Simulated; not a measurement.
What r²SCAN and CCSD(T) cost for C3H4O2S

C3H4O2S (SMILES O=CC1(S)CO1) has 10 atoms, and is taken here as neutral and with spin multiplicity 1. A run at the CCSD(T)/def2-SVP level (108 basis functions) took 41 s, on 2 threads of an AMD EPYC (Zen 3).

Neighbour distances include: C–S 1.79 Å, C–O 1.21 to 1.45 Å, C–C 1.48 to 1.51 Å, S–H 1.37 Å. Single points, run with an electronic-structure code. Hardware for each run: 2 threads of an AMD EPYC (Zen 3).

Method   Basis                       Energy (hartree)  Correlation energy (hartree)  Wall time  Notes
MP2      def2-TZVPP (253 functions)  −664.35925        −1.12524                      25 s       10 frozen orbitals
CCSD(T)  def2-SVP (108 functions)    −663.74888        −0.96862                      41 s       10 frozen orbitals

No ratio is drawn from the two times, since the runs differ in settings.

Another geometry was used too. Neighbour distances include: C–S 1.81 Å, C–O 1.20 to 1.39 Å, C–C 1.48 to 1.49 Å, S–H 1.33 Å. Single point, run with an electronic-structure code. Settings: def2-SVP (108 functions); no search from other starts. r²SCAN-D4 took 4.8 s on 2 threads of an AMD EPYC (Zen 3). Result: energy −664.80709 hartree, HOMO–LUMO gap 3.58 eV.

The CCSD(T)/def2-SVP run was launched with:
    dft run input.yaml --threads 2 --pin off --max-ram 5220MiB --events-out events.jsonl --progress --plain --runs-dir runs

Each time is the wall time of a single run on a host shared with other jobs, which makes it rough. The times of the program are those of a development build of December 2026. Unless noted, its times include a search for a lower state from other starts. The results hold for the settings shown, and need not be converged.
